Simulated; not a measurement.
# How long does CCSD(T) take for NSO2F?

NSO2F (SMILES O=N[S+]([O-])F) has 5 atoms, and is taken here as neutral and with spin multiplicity 1. A run at the CCSD(T)/def2-TZVP level (161 basis functions) finished in 55 s, on 2 threads of an Arm Neoverse V1.

Neighbour distances: S–F 1.68 Å, S–O 1.46 Å, N–S 2.15 Å, N–O 1.15 Å. Single points, run with an electronic-structure code. Each run used 2 threads of an Arm Neoverse V1.

| Method | Basis | Energy (hartree) | Correlation energy (hartree) | HOMO–LUMO gap (eV) | Dipole (D) | Wall time | Notes |
| --- | --- | --- | --- | --- | --- | --- | --- |
| PBE0 | def2-TZVPD (203 functions) | −702.81719 | – | 3.27 | 2.36 | 4.5 s | also forces |
| CCSD(T) | def2-TZVP (161 functions) | −702.28440 | −1.17217 | – | – | 55 s | 9 frozen orbitals |

No ratio is drawn from the two times, since the runs differ in settings.

Another geometry was used too. Neighbour distances: S–F 1.66 Å, S–O 1.43 Å, N–S 1.80 Å, N–O 1.19 Å. Single point, computed with an electronic-structure code. Settings: def2-SVP (74 functions); no search from other starts. r²SCAN-D4 took 1.1 s on 2 threads of an Arm Neoverse V1. Result: energy −702.54960 hartree.

The CCSD(T)/def2-TZVP run was launched with `dft run input.yaml --threads 2 --pin off --max-ram 4350MiB --events-out events.jsonl --progress --plain --runs-dir runs`.

Each time is the wall time of a single run on a host shared with other jobs, which makes it rough. The program was a development build of December 2026, and later builds may differ in speed. Unless noted, its times include a search for a lower state from other starts. Results belong to these settings; their convergence is not shown here.
